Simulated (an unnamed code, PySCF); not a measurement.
How long does CCSD(T) take for C3H5BF2O2?

C3H5BF2O2 (SMILES O=C(O)CCB(F)F) has 13 atoms, and is taken here as neutral and with spin multiplicity 1. A run at the CCSD(T)/def2-SVP level (137 basis functions) finished in 44 s in the unnamed code, on 2 threads of an Intel Xeon at 2.7 GHz.

Neighbour distances include: C–O 1.21 to 1.37 Å, B–F 1.33 to 1.34 Å, C–C 1.52 to 1.54 Å, B–C 1.58 Å. Single points, computed with the unnamed code. Each run used 2 threads of an Intel Xeon at 2.7 GHz.

Method   Basis                       Energy (hartree)  Correlation energy (hartree)  Wall time  Notes
MP2      def2-TZVPP (318 functions)  −491.72432        −1.55020                      14 s       8 frozen orbitals
CCSD(T)  def2-SVP (137 functions)    −490.87838        −1.29279                      44 s       8 frozen orbitals

No ratio is drawn from the two times, since the runs differ in settings.

Another geometry was used too. Neighbour distances include: C–O 1.20 to 1.34 Å, B–F 1.32 Å, C–C 1.51 to 1.53 Å, B–C 1.57 Å. NMR calculation with field gradients, computed with PySCF 2.14.0 (with in-house routines). Settings: pcSseg-1 (161 functions); density fitting; PBE0. Result: mean C shielding 114.6 ppm, mean H shielding 28.86 ppm, HOMO–LUMO gap 8.34 eV.

Another geometry was used too. Neighbour distances include: C–O 1.20 to 1.34 Å, B–F 1.32 Å, C–C 1.51 to 1.54 Å, B–C 1.58 Å. Single point, computed with the unnamed code. Settings: def2-SVP (137 functions); no search from other starts. r²SCAN-D4 took 2.7 s on 2 threads of an Intel Xeon at 2.7 GHz. Result: energy −491.85265 hartree.

The CCSD(T)/def2-SVP run was launched with:
    dft run input.yaml --threads 2 --pin off --max-ram 5220MiB --events-out events.jsonl --progress --plain --runs-dir runs

Each time is the wall time of a single run on a shared host, where other jobs can slow it. The unnamed code was a development build of December 2026, and later builds may differ in speed. Unless noted, its times include a search for a lower state from other starts. Results belong to these settings; their convergence is not shown here.
